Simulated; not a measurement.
Timings for SnSi3H9O3Cl: LDA and B2GP-PLYP

SnSi3H9O3Cl has 17 atoms, and is taken here with a charge of −1 and with spin multiplicity 2. A run at the B2GP-PLYP/def2-TZVP level (345 basis functions) took 42 s, on one NVIDIA H100 GPU and 4 threads of an AMD EPYC 7R13 (Zen 3). Every run below took under a minute.

Neighbour distances: Sn–Cl 2.29 Å, Sn–O 1.91 to 1.92 Å, Si–O 1.64 to 1.65 Å, Si–H 1.48 to 1.49 Å. Single points with forces, computed with an electronic-structure code. Settings: unrestricted; core potential.

Method     Basis                      Energy (hartree)  Wall time  Hardware                                            Notes
LDA        def2-SVP (185 functions)   −1766.67113       2.9 s      4 threads, AMD EPYC 7R13 (Zen 3)
B2GP-PLYP  def2-TZVP (345 functions)  −1773.33433       42 s       1 × NVIDIA H100 + 4 threads, AMD EPYC 7R13 (Zen 3)  27 frozen orbitals

No ratio is drawn from the two times, since the runs differ in hardware and settings.

The B2GP-PLYP/def2-TZVP run was launched with:
    dft run in.yaml --threads 4 --pin off --events-out ev --progress --plain --max-ram 66560MiB --backend cuda --devices 0, --max-vram 37GiB

Times are wall-clock times, each measured once on a shared host, where other jobs can slow it. Other jobs may have used the GPU too. The program was a development build of December 2026, and later builds may differ in speed. Unless noted, its times include a search for a lower state from other starts. Results belong to these settings; their convergence is not shown here.
